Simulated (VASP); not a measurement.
# What PBE and r²SCAN cost for Sr

The system is a crystal of composition Sr. A relaxation of cell and atoms at the r²SCAN level (2 atoms, 15×15×8 k mesh) needed 35 min in VASP, with 1 MPI rank on an Intel Xeon.

Starting cell: 2 atoms, space group P6_3/mmc, edges of 4.310, 4.310 and 7.050 Å, angles of 90°, 90° and 120°, 56.71 Å³ per atom. Relaxations of cell and atoms, run with VASP 6.6.1. Settings: no spin polarisation.

| Method | Basis | k mesh | Relaxed volume (Å³/atom) | Gap (eV) | Wall time | Hardware |
| --- | --- | --- | --- | --- | --- | --- |
| PBE | PAW (Sr_sv), 600 eV | 12×12×6 | 55.39 | none | 4.1 min | 1 MPI rank, AMD EPYC 9R45 (Zen 5) |
| PBEsol | PAW (Sr_sv), 500 eV | 15×15×8 | 52.53 | none | 5.8 min | 1 MPI rank, AMD EPYC (Zen 5) |
| r²SCAN | PAW (Sr_sv), 600 eV | 15×15×8 | 57.22 | none | 35 min | 1 MPI rank, Intel Xeon |

No ratio to PBE is drawn for r²SCAN, since the runs differ in hardware and settings. The time of r²SCAN includes a first step with PBE, which took 85 s.

Each step of the r²SCAN run was launched with `mpirun -np 1 vasp_std > vasp.out`.

Times are wall-clock times, each measured once on a host shared with other jobs, which makes it rough. Results belong to these settings; their convergence is not shown here.
